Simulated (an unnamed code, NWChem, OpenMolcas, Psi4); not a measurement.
The cost of calculations on C2H2N2

C2H2N2 (SMILES N#CC=N) has 6 atoms, and is taken here as neutral and with spin multiplicity 1. A run at the CCSD(T)/6-311+G** level (100 basis functions) needed 32 s in Psi4, on 1 thread of an Intel Xeon 6975P-C (Granite Rapids).

Neighbour distances: C–N 1.14 to 1.26 Å, C–C 1.43 Å, N–H 1.02 Å, C–H 1.10 Å. Single points, run with Psi4 1.11.

Method   Basis                      Energy (hartree)  Correlation energy (hartree)  HOMO–LUMO gap (eV)  Dipole (D)  Wall time  Hardware                                               Notes
PBE      6-311+G** (100 functions)  −186.69645        –                             3.84                4.14        20 s       1 thread, Intel Xeon Platinum 8488C (Sapphire Rapids)
r²SCAN   6-311+G** (100 functions)  −186.80885        –                             4.35                4.23        31 s       1 thread, Intel Xeon 6975P-C (Granite Rapids)
HF       3-21G (40 functions)       −184.70765        –                             14.64               4.58        1.8 s      1 thread, Intel Xeon Platinum 8375C (Ice Lake)
B3LYP    6-311+G** (100 functions)  −186.92199        –                             6.03                4.27        13 s       1 thread, Intel Xeon 6975P-C (Granite Rapids)
BHLYP    6-311+G** (100 functions)  −186.80461        –                             9.27                4.42        12 s       1 thread, Intel Xeon 6975P-C (Granite Rapids)
PBE0     6-311+G** (100 functions)  −186.69427        –                             6.52                4.28        13 s       1 thread, Intel Xeon 6975P-C (Granite Rapids)
MP2      6-31+G* (76 functions)     −186.32039        −0.55968                      –                   –           4.2 s      1 thread, Intel Xeon 6975P-C (Granite Rapids)          4 frozen orbitals
CCSD(T)  6-311+G** (100 functions)  −186.45131        −0.64583                      –                   –           32 s       1 thread, Intel Xeon 6975P-C (Granite Rapids)          4 frozen orbitals

With matching settings and hardware, B3LYP/6-311+G** took about 0.40 times as long as r²SCAN/6-311+G**. A ratio under one can come from fewer iterations or a quieter host. No ratio to r²SCAN/6-311+G** is drawn for PBE0/6-311+G**, MP2/6-31+G* or CCSD(T)/6-311+G**, since the runs differ in settings.

Neighbour distances at the start: C–N 1.17 to 1.28 Å, C–C 1.45 Å, N–H 1.04 Å, C–H 1.12 Å. Geometry optimisations, run with the unnamed code.

Method     Basis                       Energy (hartree)  Dipole (D)  Hardware                                                Notes
PBE-D4     def2-SVP (66 functions)     −186.50879        3.90        2 threads, Arm Neoverse N1
r²SCAN-D4  def2-TZVPP (152 functions)  −186.83302        4.13        4 threads, Intel Xeon Platinum 8488C (Sapphire Rapids)
PBE0-D4    def2-TZVPP (152 functions)  −186.71966        4.18        2 threads, Arm Neoverse N1
B2PLYP     def2-TZVPP (152 functions)  −186.79869        –           4 threads, Intel Xeon Platinum 8488C (Sapphire Rapids)  4 frozen orbitals

No ratio to PBE-D4/def2-SVP is drawn for r²SCAN-D4/def2-TZVPP, PBE0-D4/def2-TZVPP or B2PLYP/def2-TZVPP, since the runs differ in hardware or settings.

Neighbour distances: C–N 1.14 to 1.26 Å, C–C 1.43 Å, N–H 1.02 Å, C–H 1.10 Å. Single points, run with OpenMolcas 26.06. Each run used 1 thread of an Arm Neoverse V1.

Method  Basis                        Energy (hartree)  Correlation energy (hartree)  HOMO–LUMO gap (eV)  Dipole (D)  Notes
Slater  Ahlrichs_VTZ (66 functions)  −183.44123        –                             3.47                4.43        RICD fitting; also forces
r²SCAN  def2-SVPD (96 functions)     −186.62121        –                             4.33                4.15        also forces
HF      def2-SVP (66 functions)      −185.61184        –                             14.44               4.52        also forces
PBE0    def2-SVP (66 functions)      −186.50253        –                             6.56                4.11        also forces
MP2     6-31+G* (76 functions)       −186.32039        −0.55968                      –                   –           4 frozen orbitals
CCSD    3-21G (40 functions)         −185.11782        −0.41017                      –                   –           4 frozen orbitals

The geometry is the same as just above. Single points, run with NWChem 7.3.0. Hardware for each run: 1 thread of an Intel Xeon Platinum 8375C (Ice Lake).

Method  Basis                      Energy (hartree)  Correlation energy (hartree)  HOMO–LUMO gap (eV)  Dipole (D)  Notes
r²SCAN  def2-TZVP (136 functions)  −186.82943        –                             4.37                4.15        also forces
HF      def2-SVP (66 functions)    −185.61184        –                             –                   –           also forces
PBE0    def2-SVP (66 functions)    −186.50253        –                             6.56                4.11        also forces
MP2     6-31+G* (76 functions)     −186.32039        −0.55968                      –                   –           4 frozen orbitals; also forces
CCSD    3-21G (40 functions)       −185.11782        −0.41017                      –                   –           4 frozen orbitals

No ratio to r²SCAN/def2-TZVP is drawn for PBE0/def2-SVP, MP2/6-31+G* or CCSD/3-21G, since the runs differ in settings.

The CCSD(T)/6-311+G** run was launched with:
    python job.py

Each time is the wall time of a single run on a shared host, where other jobs can slow it. The results hold for the settings shown, and need not be converged.
